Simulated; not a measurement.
# Al2Si3 at 2 levels of theory: results, times and hardware

Al2Si3 has 5 atoms, and is taken here with a charge of +1 and with spin multiplicity 2. A run at the PBE0-D4/def2-TZVP level (185 basis functions) finished in 6.5 s, on 4 threads of an Arm Neoverse V1, building on an earlier run. Every run below took under ten seconds.

Neighbour distances: Si–Si 2.30 to 2.47 Å, Al–Si 2.46 to 2.68 Å. Single points, run with an electronic-structure code. Settings: def2-TZVP (185 functions); unrestricted; no search from other starts; started from an earlier run. Hardware for each run: 4 threads of an Arm Neoverse V1.

| Method | Energy (hartree) | Wall time |
| --- | --- | --- |
| PBE-D4 | −1352.38329 | 3.5 s |
| PBE0-D4 | −1352.48139 | 6.5 s |

No ratio is drawn from the two times, because of a start from an earlier run.

The PBE0-D4 run was launched with `dft run in.yaml --threads 4 --pin off --events-out ev --progress --plain --max-ram 4787MiB`.

Times are wall-clock times, each measured once on a host shared with other jobs, which makes it rough. The times of the program are those of a development build of December 2026. The results hold for the settings shown, and need not be converged.
